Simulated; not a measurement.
# Timings for C3H3BBe: HF and r²SCAN

C3H3BBe (SMILES [BeH][B]=C=C=C) has 8 atoms, and is taken here as neutral and with spin multiplicity 1. A run at the r²SCAN-D4/def2-SVP level (80 basis functions) took 1.9 s, on 2 threads of an Intel Xeon at 2.5 GHz (Skylake/Cascade Lake). Every run below took under ten seconds.

Neighbour distances include: C–C 1.27 to 1.31 Å, B–C 1.38 Å, Be–B 1.79 Å, C–H 1.08 Å. Single points, computed with an electronic-structure code. Hardware for each run: 2 threads of an Intel Xeon at 2.5 GHz (Skylake/Cascade Lake).

| Method | Basis | Energy (hartree) | HOMO–LUMO gap (eV) | Wall time | Notes |
| --- | --- | --- | --- | --- | --- |
| r²SCAN-D4 | def2-SVP (80 functions) | −155.35526 | 1.88 | 1.9 s | no search from other starts |
| HF | STO-3G (28 functions) | −152.56805 | – | 0.27 s |  |

No cost ratio is given, since the runs differ in settings.

The r²SCAN-D4/def2-SVP run was launched with `dft run input.yaml --threads 2 --pin off --max-ram 4350MiB --events-out events.jsonl --progress --plain --runs-dir runs`.

Times are wall-clock times, each measured once on a host shared with other jobs, which makes it rough. The program was a development build of December 2026, and later builds may differ in speed. Unless noted, its times include a search for a lower state from other starts. The results hold for the settings shown, and need not be converged.
